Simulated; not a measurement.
What LDA and CCSD(T) cost for C3H4Se2

C3H4Se2 (SMILES C=CC(=[Se])[SeH]) has 9 atoms, and is taken here as neutral and with spin multiplicity 1. A run at the CCSD(T)/def2-TZVPP level (245 basis functions) finished in 4.1 min, on 4 threads of an Intel Xeon Platinum 8259CL (Cascade Lake).

Neighbour distances: C–Se 1.78 to 1.88 Å, C–C 1.33 to 1.46 Å, Se–H 1.48 Å, C–H 1.08 to 1.09 Å. Single points, run with an electronic-structure code. Each one ran with 4 threads of an Intel Xeon Platinum 8259CL (Cascade Lake).

Method     Basis                       Energy (hartree)  Correlation energy (hartree)  HOMO–LUMO gap (eV)  Dipole (D)  Wall time  Notes
LDA        def2-TZVPP (245 functions)  −4911.91065       –                             1.51                –           1.7 s
BLYP-D4    def2-TZVPP (245 functions)  −4919.87948       –                             1.53                –           2.7 s
B97M-V     def2-TZVPP (245 functions)  −4918.96008       –                             1.94                –           10 s
r²SCAN-D4  def2-TZVPP (245 functions)  −4919.74142       –                             1.77                3.27        6.0 s      also forces
HSE06-D4   def2-TZVPP (245 functions)  −4919.12493       –                             2.59                –           5.5 s
LC-ωPBE    def2-TZVPP (245 functions)  −4919.06872       –                             7.92                –           4.0 s
PBE0-D4    def2-TZVPP (245 functions)  −4919.12553       –                             3.36                –           4.6 s
PBE-QIDH   def2-TZVPP (245 functions)  −4918.46093       –                             –                   –           9.0 s      21 frozen orbitals
MP2        def2-QZVPP (469 functions)  −4917.36841       −1.66330                      –                   –           48 s       21 frozen orbitals
RPA@PBE    def2-TZVPP (245 functions)  −4917.12915       −1.59464                      –                   –           6.0 s      21 frozen orbitals
CCSD(T)    def2-TZVPP (245 functions)  −4916.70353       −1.09797                      –                   –           4.1 min    21 frozen orbitals

With matching settings and hardware, PBE-QIDH/def2-TZVPP took about 5.3 times as long as LDA/def2-TZVPP, RPA@PBE/def2-TZVPP about 3.5 times and CCSD(T)/def2-TZVPP about 150 times. No ratio to LDA/def2-TZVPP is drawn for r²SCAN-D4/def2-TZVPP or MP2/def2-QZVPP, since the runs differ in settings.

Each time is the wall time of a single run on a shared host, where other jobs can slow it. The program was a development build of December 2026, and later builds may differ in speed. Unless noted, its times include a search for a lower state from other starts. The results hold for the settings shown, and need not be converged.
